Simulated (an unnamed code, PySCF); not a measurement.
# C6H13F at 6 levels of theory: results, times and hardware

C6H13F (SMILES CCC(C)(F)CC) has 20 atoms, and is taken here as neutral and with spin multiplicity 1. A run at the CCSD(T)/def2-SVP level (163 basis functions) finished in 63 s in the unnamed code, on 4 threads of an Arm Neoverse V1.

Neighbour distances: C–F 1.40 Å, C–C 1.52 to 1.53 Å, C–H 1.09 Å. NMR calculations, run with PySCF 2.14.0 (with in-house routines). Settings: density fitting. Each one ran with 1 thread of an Arm Neoverse V2.

| Method | Basis | Mean C shielding (ppm) | Mean H shielding (ppm) | HOMO–LUMO gap (eV) | Notes |
| --- | --- | --- | --- | --- | --- |
| B97-D | 6-311G** (204 functions) | 148.8 | 30.89 | 7.74 | also field gradients |
| CAM-B3LYP | 6-31G* (124 functions) | 161.5 | 31.07 | 13.42 | continuum solvent, acetone |
| PBE0 | pcSseg-1 (184 functions) | 151.2 | 30.47 | 10.02 | also field gradients |

No ratio to B97-D/6-311G** is drawn for CAM-B3LYP/6-31G* or PBE0/pcSseg-1, since the runs differ in settings.

Another geometry was used too. Neighbour distances: C–F 1.40 Å, C–C 1.52 to 1.53 Å, C–H 1.10 Å. Single points, computed with the unnamed code. Hardware for each run: 4 threads of an Arm Neoverse V1.

| Method | Basis | Energy (hartree) | Correlation energy (hartree) | Wall time | Notes |
| --- | --- | --- | --- | --- | --- |
| MP2 | def2-TZVPP (399 functions) | −335.66438 | −1.30767 | 13 s | 7 frozen orbitals |
| CCSD(T) | def2-SVP (163 functions) | −335.14752 | −1.16876 | 63 s | 7 frozen orbitals |

No cost ratio is given, since the runs differ in settings.

Neighbour distances: C–F 1.40 Å, C–C 1.52 to 1.53 Å, C–H 1.09 Å. Single point, computed with the unnamed code. Settings: def2-SVP (163 functions); no search from other starts. r²SCAN-D4 took 2.3 s on 4 threads of an Arm Neoverse V1. Result: energy −335.87859 hartree.

The CCSD(T)/def2-SVP run was launched with `dft run input.yaml --threads 4 --pin off --max-ram 7830MiB --events-out events.jsonl --progress --plain --runs-dir runs`.

Times are wall-clock times, each measured once on a host shared with other jobs, which makes it rough. The unnamed code was a development build of December 2026, and later builds may differ in speed. Unless noted, its times include a search for a lower state from other starts. The results hold for the settings shown, and need not be converged.
